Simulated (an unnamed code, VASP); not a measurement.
The cost of calculations on TlSbS2

The system is a crystal of composition TlSbS2. A run at the HSE06 level (8 atoms, 4×4×4 k mesh) needed 1.9 min in the unnamed code, on one NVIDIA H100 GPU and 2 threads of an AMD EPYC 7R13 (Zen 3).

Cell: 8 atoms, space group I4_1/amd, edges of 7.208 Å, angles of 132.3°, 132.3° and 69.7°, 25.10 Å³ per atom. Single points with forces, stress and bands on a path, computed with the unnamed code. Settings: no spin polarisation.

Method  Basis        k mesh  Gap (eV)  Pressure (GPa)  Largest force (eV/Å)  Wall time  Hardware                                            Notes
PBE     PAW, 420 eV  6×6×6   none      1.1             0.030                 11 s       2 threads, AMD EPYC 7R13 (Zen 3)
r²SCAN  PAW, 500 eV  6×6×6   none      0.0             0.002                 15 s       2 threads, AMD EPYC 7R13 (Zen 3)
HSE06   PAW, 420 eV  4×4×4   none      −0.6            0.157                 1.9 min    1 × NVIDIA H100 + 2 threads, AMD EPYC 7R13 (Zen 3)  also fields on a grid

No ratio to PBE is drawn for r²SCAN or HSE06, since the runs differ in hardware or settings.

Starting cell: 8 atoms, space group I4_1/amd, edges of 7.096 Å, angles of 132.3°, 132.3° and 69.8°, 23.97 Å³ per atom. Relaxation of cell and atoms, computed with VASP 6.6.1. Settings: plane waves to 550 eV with PAW (S, Sb, Tl_d); a 6×6×6 k mesh; no spin polarisation; r²SCAN+rVV10 with 1 MPI rank on an Intel Xeon. Result: relaxed volume 24.60 Å³/atom, gap 0.07 eV.

r²SCAN+rVV10 includes a first relaxation with PBE.

Each step of the r²SCAN+rVV10 run was launched with:
    mpirun -np 1 vasp_std > vasp.out

Times are wall-clock times, each measured once on a shared host, where other jobs can slow it. Other jobs may have used the GPU too. The unnamed code was a development build of December 2026, and later builds may differ in speed. Gaps are read on the k mesh, which can miss the band edges. The results hold for the settings shown, and need not be converged.
